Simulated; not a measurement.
# The cost of calculations on C2H9NOSi2

C2H9NOSi2 (SMILES C=C[SiH2]N[SiH2]O) has 15 atoms, and is taken here as neutral and with spin multiplicity 1. A run at the CCSD(T)/def2-TZVPP level (334 basis functions) finished in 8.5 s, on one NVIDIA H100 GPU and 2 threads of an AMD EPYC 7R13 (Zen 3).

Neighbour distances include: Si–O 1.65 Å, Si–N 1.72 to 1.73 Å, Si–C 1.86 Å, C–C 1.33 Å. Single points, run with an electronic-structure code. Each run used one NVIDIA H100 GPU and 2 threads of an AMD EPYC 7R13 (Zen 3).

| Method | Basis | Energy (hartree) | Correlation energy (hartree) | HOMO–LUMO gap (eV) | Dipole (D) | Wall time | Notes |
| --- | --- | --- | --- | --- | --- | --- | --- |
| LDA | def2-TZVPP (334 functions) | −786.69712 | – | 4.82 | – | 6.5 s |  |
| revPBE-D4 | def2-TZVPP (334 functions) | −790.61985 | – | 4.91 | – | 3.2 s |  |
| B97M-V | def2-TZVPP (334 functions) | −790.60335 | – | 5.51 | – | 5.5 s |  |
| r²SCAN-D4 | def2-TZVPP (334 functions) | −790.61317 | – | 5.39 | 1.51 | 6.5 s | also forces |
| HSE06-D4 | def2-TZVPP (334 functions) | −790.27384 | – | 6.47 | – | 5.5 s |  |
| PBE0-D4 | def2-TZVPP (334 functions) | −790.29907 | – | 7.26 | – | 4.6 s |  |
| r²SCANh-D4 | def2-TZVPP (334 functions) | −790.60005 | – | 6.26 | – | 7.0 s |  |
| PBE-QIDH | def2-TZVPP (334 functions) | −790.09439 | – | – | – | 8.0 s | 14 frozen orbitals |
| MP2 | def2-QZVPP (638 functions) | −789.48638 | −1.09577 | – | – | 7.5 s | 14 frozen orbitals |
| RPA@PBE | def2-TZVPP (334 functions) | −789.99752 | −1.71089 | – | – | 20 s | 14 frozen orbitals |
| CCSD(T) | def2-TZVPP (334 functions) | −789.48226 | −1.12041 | – | – | 8.5 s | 14 frozen orbitals |

No ratio to LDA/def2-TZVPP is drawn for the higher levels, because of different settings or a GPU on a shared host. A busy host probably lengthened several of these runs.

The CCSD(T)/def2-TZVPP run was launched with `dft run in.yaml --threads 2 --pin off --events-out ev --progress --plain --max-ram 32768MiB --backend cuda --devices 0, --max-vram 18GiB`.

Each time is the wall time of a single run on a shared host, where other jobs can slow it. Other jobs may have used the GPU too. The program was a development build of December 2026, and later builds may differ in speed. Unless noted, its times include a search for a lower state from other starts. The results hold for the settings shown, and need not be converged.
